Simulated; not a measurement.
# How long does r²SCAN take for Ni16O2?

The system is a slab of composition Ni16O2. A run at the r²SCAN level (18 atoms, 7×7×1 k mesh) finished in 61 s, on one NVIDIA H100 GPU and 2 threads of an AMD EPYC 7R13 (Zen 3). Every run below took under five minutes.

Cell: 18 atoms, edges of 4.978, 4.978 and 21.780 Å, angles of 90°. Single points with forces, computed with an electronic-structure code. Settings: a 7×7×1 k mesh; spin-polarised. Each one ran with one NVIDIA H100 GPU and 2 threads of an AMD EPYC 7R13 (Zen 3).
- LDA (plane waves to 420 eV with PAW): 2.7 min; no gap, largest force 1.021 eV/Å, net moment 11.50 μB
- PBE (plane waves to 420 eV with PAW): 49 s; no gap, largest force 0.542 eV/Å, net moment 12.07 μB
- r²SCAN (plane waves to 500 eV with PAW): 61 s; no gap, largest force 0.648 eV/Å, net moment 13.25 μB

No ratio to PBE is drawn for r²SCAN, since the runs differ in settings. The forces show that the atoms are well away from equilibrium.

Times are wall-clock times, each measured once on a shared host, where other jobs can slow it. Other jobs may have used the GPU too. The program was a development build of December 2026, and later builds may differ in speed. Results belong to these settings; their convergence is not shown here.
